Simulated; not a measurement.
# What HF and r²SCAN cost for C3H8LiSi

C3H8LiSi has 13 atoms, and is taken here with a charge of +1 and with spin multiplicity 1. A run at the r²SCAN-D4/def2-SVP level (109 basis functions) needed 4.5 s, on 2 threads of an Arm Neoverse N1.

Neighbour distances include: Si–C 1.93 Å, C–C 1.34 to 1.49 Å, Li–C 2.19 to 2.38 Å, Si–H 1.46 to 1.47 Å. Single points, run with an electronic-structure code. Hardware for each run: 2 threads of an Arm Neoverse N1.
- r²SCAN-D4 (def2-SVP, 109 functions; no search from other starts): 4.5 s; energy −415.62096 hartree
- HF (STO-3G, 37 functions): 0.30 s; energy −409.65254 hartree

No ratio is drawn from the two times, since the runs differ in settings.

The r²SCAN-D4/def2-SVP run was launched with `dft run input.yaml --threads 2 --pin off --max-ram 4350MiB --events-out events.jsonl --progress --plain --runs-dir runs`.

Each time is the wall time of a single run on a shared host, where other jobs can slow it. The times of the program are those of a development build of December 2026. Unless noted, its times include a search for a lower state from other starts. The results hold for the settings shown, and need not be converged.
